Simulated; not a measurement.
Timings for Au2Al: PBE and r²SCAN

The system is a crystal of composition Au2Al. A relaxation of cell and atoms at the r²SCAN level (3 atoms, 15×15×15 k mesh) finished in 2.9 min, on 1 thread of an Arm Neoverse V1. Every run below took under five minutes.

Starting cell: 3 atoms, space group I4/mmm, edges of 4.994 Å, angles of 140.9°, 140.9° and 56.5°, 16.39 Å³ per atom. Relaxations of cell and atoms, computed with an electronic-structure code. Settings: no spin polarisation.

Method  Basis        k mesh    Relaxed volume (Å³/atom)  Gap (eV)  Wall time  Hardware                                        Notes
PBE     PAW, 420 eV  20×20×20  16.85                     none      3.7 min    1 thread, Intel Xeon Platinum 8375C (Ice Lake)  also fields on a grid
r²SCAN  PAW, 500 eV  15×15×15  16.38                     none      2.9 min    1 thread, Arm Neoverse V1

No cost ratio is given, since the runs differ in hardware and settings.

The r²SCAN run was launched with:
    dft run input.yaml --threads 1 --pin off --max-ram 3072MiB --backend cpu --events-out ev --progress --plain --runs-dir out

Times are wall-clock times, each measured once on a shared host, where other jobs can slow it. The times of the program are those of a development build of December 2026. Results belong to these settings; their convergence is not shown here.
